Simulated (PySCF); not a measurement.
# C8H11N: results and run times by method

C8H11N (SMILES C=CC=C(CC)CC#N) has 20 atoms, and is taken here as neutral and with spin multiplicity 1. A TDDFT calculation at the B3LYP/def2-SVPD level (268 basis functions) finished in 2.3 min in PySCF, on 1 thread of an Intel Xeon at 2.5 GHz. Every run below took under five minutes.

Neighbour distances: C–N 1.16 Å, C–C 1.34 to 1.53 Å, C–H 1.09 to 1.11 Å. TDDFT calculation with polarisability, run with PySCF 2.14.0 (with in-house routines). Settings: def2-SVPD (268 functions); density fitting; continuum solvent, cyclohexane. B3LYP (6 singlets) took 2.3 min on 1 thread of an Intel Xeon at 2.5 GHz. Result: lowest singlet excitation 5.07 eV, HOMO–LUMO gap 5.17 eV.

The geometry is the same as above. NMR calculation with field gradients, run with PySCF 2.14.0 (with in-house routines). Settings: pcSseg-1 (208 functions); density fitting; continuum solvent, cyclohexane. PBE0 took 99 s on 1 thread of an Intel Xeon at 2.5 GHz. Result: mean C shielding 91.2 ppm, mean H shielding 27.78 ppm, HOMO–LUMO gap 5.59 eV.

Times are wall-clock times, each measured once on a shared host, where other jobs can slow it. The results hold for the settings shown, and need not be converged.
